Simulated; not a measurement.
SiNH4OCl3: results and run times by method

SiNH4OCl3 has 10 atoms, and is taken here as neutral and with spin multiplicity 1. A geometry optimisation at the PBE0-D4/6-31G* level (114 basis functions) needed 49 s, on 4 threads of an Intel Xeon Platinum 8259CL (Cascade Lake). Every run below took under a minute.

Neighbour distances at the start: Si–Cl 2.03 to 2.06 Å, Si–O 1.64 Å, O–H 1.00 Å, N–H 1.02 to 1.03 Å. No bond of normal length joins SiHOCl3 and NH3, which come within 1.66 Å. Geometry optimisation, computed with an electronic-structure code. Settings: 6-31G* (114 functions). PBE0-D4 took 49 s on 4 threads of an Intel Xeon Platinum 8259CL (Cascade Lake). Result: energy −1801.90878 hartree, dipole 5.95 D.

Neighbour distances at the start: Si–Cl 2.12 to 2.13 Å, Si–O 1.74 Å, O–H 1.03 Å, N–H 1.05 to 1.06 Å. No bond of normal length joins SiHOCl3 and NH3, which come within 2.26 Å. Geometry optimisation, computed with an electronic-structure code. Settings: STO-3G (50 functions); unrestricted. PBE took 55 s on 1 thread of an AMD EPYC 9R45 (Zen 5). Result: energy −1781.52203 hartree, dipole 1.88 D.

The PBE0-D4/6-31G* run was launched with:
    dft run input.yaml --threads 4 --pin off --max-ram 5120MiB --backend cpu --events-out ev --progress --plain --runs-dir out

Each time is the wall time of a single run on a shared host, where other jobs can slow it. The times of the program are those of a development build of December 2026. Unless noted, its times include a search for a lower state from other starts. The results hold for the settings shown, and need not be converged.
